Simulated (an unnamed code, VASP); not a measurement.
# The cost of calculations on Au3Cd

The system is a crystal of composition Au3Cd. A run at the HSE06 level (8 atoms, 2×2×2 k mesh) finished in 35 min in VASP, with 1 MPI rank on an Intel Xeon Platinum 8488C (Sapphire Rapids).

Starting cell: 4 atoms, space group Cmmm, edges of 2.937, 2.937 and 9.610 Å, angles of 90°, 90° and 109.8°, 19.51 Å³ per atom. Relaxation of cell and atoms, computed with the unnamed code. Settings: plane waves to 420 eV with PAW; a 7×7×2 k mesh; no spin polarisation; PBE. Result: relaxed volume 18.66 Å³/atom, no gap.

Another cell: 8 atoms, space group Cmmm, edges of 6.645, 7.349 and 7.349 Å, angles of 86.6°, 116.9° and 63.1°, 33.67 Å³ per atom. Single point with forces and stress, computed with VASP 6.6.1. Settings: plane waves to 400 eV with PAW (Au, Cd); a 2×2×2 k mesh; no spin polarisation. HSE06 took 35 min with 1 MPI rank on an Intel Xeon Platinum 8488C (Sapphire Rapids). Result: no gap, pressure −10.1 GPa.

The time of HSE06 includes a first step with PBE, which took 51 s.

Each step of the HSE06 run was launched with `mpirun -np 1 vasp_std > vasp.out`.

Times are wall-clock times, each measured once on a host shared with other jobs, which makes it rough. The 2×2×2 mesh is coarse, and a denser one would cost more. The results hold for the settings shown, and need not be converged.
